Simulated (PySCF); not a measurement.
# How long does TPSS take for PmCl2?

PmCl2 has 3 atoms, and is taken here with a charge of +1 and with spin multiplicity 1. A run at the TPSS level (69 basis functions) finished in 3.4 s in PySCF, on 2 threads of an Arm Neoverse V1, building on an earlier run. Every run below took under ten seconds.

Neighbour distances: Pm–Cl 2.43 Å. Single points with forces, computed with PySCF 2.14.0. Settings: Pm lcecp-1-SVP with ECP50, Cl def2-SVP (69 functions); density fitting; 4 f electrons in the core, outside the multiplicity; started from an earlier run. Hardware for each run: 2 threads of an Arm Neoverse V1.

| Method | Energy (hartree) | HOMO–LUMO gap (eV) | Wall time |
| --- | --- | --- | --- |
| TPSS | −954.18074 | 4.09 | 3.4 s |
| HF | −952.32256 | 11.11 | 1.4 s |

No ratio is drawn from the two times, because of a start from an earlier run.

The TPSS run was launched with `OMP_NUM_THREADS=2 python run.py`.

Each time is the wall time of a single run on a shared host, where other jobs can slow it. The results hold for the settings shown, and need not be converged.
